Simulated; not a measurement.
# Timings for CH4Si2: HF and r²SCAN

CH4Si2 (SMILES [SiH2]=[C][SiH2-]) has 7 atoms, and is taken here with a charge of −1 and with spin multiplicity 2. A run at the r²SCAN-D4/def2-SVPD level (100 basis functions) took 2.5 s, on 2 threads of an Arm Neoverse V2. Every run below took under ten seconds.

Neighbour distances: Si–C 1.77 Å, Si–H 1.49 to 1.50 Å. Single points, computed with an electronic-structure code. Settings: unrestricted. Each run used 2 threads of an Arm Neoverse V2.

| Method | Basis | Energy (hartree) | Wall time | Notes |
| --- | --- | --- | --- | --- |
| r²SCAN-D4 | def2-SVPD (100 functions) | −619.11015 | 2.5 s | no search from other starts |
| HF | STO-3G (27 functions) | −610.54198 | 0.18 s |  |

No ratio is drawn from the two times, since the runs differ in settings. ⟨S²⟩ of the unrestricted determinant reaches 1.21, against 0.75 for a pure spin state.

The r²SCAN-D4/def2-SVPD run was launched with `dft run input.yaml --threads 2 --pin off --max-ram 4350MiB --events-out events.jsonl --progress --plain --runs-dir runs`.

Times are wall-clock times, each measured once on a shared host, where other jobs can slow it. The times of the program are those of a development build of December 2026. Unless noted, its times include a search for a lower state from other starts. Results belong to these settings; their convergence is not shown here.
